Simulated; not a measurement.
# How long does HSE06 take for Ti3SnO8?

The system is a crystal of composition Ti3SnO8. A run at the HSE06 level (12 atoms, 4×4×4 k mesh) needed 98 s, on one NVIDIA H100 GPU and 2 threads of an AMD EPYC 7R13 (Zen 3).

Cell: 12 atoms, space group Cmmm, edges of 4.638, 4.638 and 6.039 Å, angles of 90°, 10.83 Å³ per atom. Single points with forces, stress and bands on a path, computed with an electronic-structure code. Settings: no spin polarisation. Each run used one NVIDIA H100 GPU and 2 threads of an AMD EPYC 7R13 (Zen 3).

| Method | Basis | k mesh | Gap (eV) | Pressure (GPa) | Largest force (eV/Å) | Wall time |
| --- | --- | --- | --- | --- | --- | --- |
| PBE | PAW, 420 eV | 6×6×4 | 1.76 | 6.0 | 0.199 | 20 s |
| r²SCAN | PAW, 500 eV | 6×6×4 | 2.18 | 0.0 | 0.004 | 12 s |
| HSE06 | PAW, 420 eV | 4×4×4 | 3.36 | −2.5 | 0.176 | 98 s |
| PBE0 | PAW, 420 eV | 4×4×4 | 4.12 | −2.6 | 0.177 | 99 s |

No ratio to PBE is drawn for r²SCAN, HSE06 or PBE0, since the runs differ in settings.

Starting cell: 12 atoms, space group Cmmm, edges of 4.691, 4.691 and 6.074 Å, angles of 90°, 11.14 Å³ per atom. Relaxations of cell and atoms, computed with an electronic-structure code. Settings: a 6×6×4 k mesh; no spin polarisation. Each one ran with one NVIDIA H100 GPU and 2 threads of an AMD EPYC 7R13 (Zen 3).

| Method | Basis | Relaxed volume (Å³/atom) | Gap (eV) | Wall time | Notes |
| --- | --- | --- | --- | --- | --- |
| PBEsol | PAW, 420 eV | 10.79 | 1.71 | 25 s | also fields on a grid |
| r²SCAN | PAW, 500 eV | 10.83 | 2.18 | 19 s |  |

No cost ratio is given, since the runs differ in settings.

Times are wall-clock times, each measured once on a host shared with other jobs, which makes it rough. Other jobs may have used the GPU too. The times of the program are those of a development build of December 2026. Gaps are read on the k mesh, which can miss the band edges. The results hold for the settings shown, and need not be converged.
